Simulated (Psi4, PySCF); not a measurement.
# What B3LYP cost for C3N

C3N has 4 atoms, and is taken here with a charge of +1 and with spin multiplicity 1. A run at the B3LYP-D3(BJ)/6-31G* level (60 basis functions) finished in 3.9 s in Psi4, on 1 thread of an Intel Xeon Platinum 8581C (Emerald Rapids).

Neighbour distances: C–N 1.17 Å, C–C 1.21 to 1.37 Å. Single point, run with Psi4 1.11. Settings: 6-31G* (60 functions); density fitting; Cartesian functions. B3LYP-D3(BJ) took 3.9 s on 1 thread of an Intel Xeon Platinum 8581C (Emerald Rapids). Result: energy −168.37268 hartree, HOMO–LUMO gap 0.95 eV.

Another geometry was used too. Neighbour distances: C–N 1.19 Å, C–C 1.33 to 1.35 Å. Single point, run with PySCF 2.14.0 (with in-house routines). Settings: def2-TZVP (124 functions); density fitting; ωB97X-D3(BJ). Result: energy −168.49288 hartree, HOMO–LUMO gap 6.47 eV.

The B3LYP-D3(BJ)/6-31G* run was launched with `psi4 calc.inp calc.out -n 1`.

Each time is the wall time of a single run on a host shared with other jobs, which makes it rough. Results belong to these settings; their convergence is not shown here.
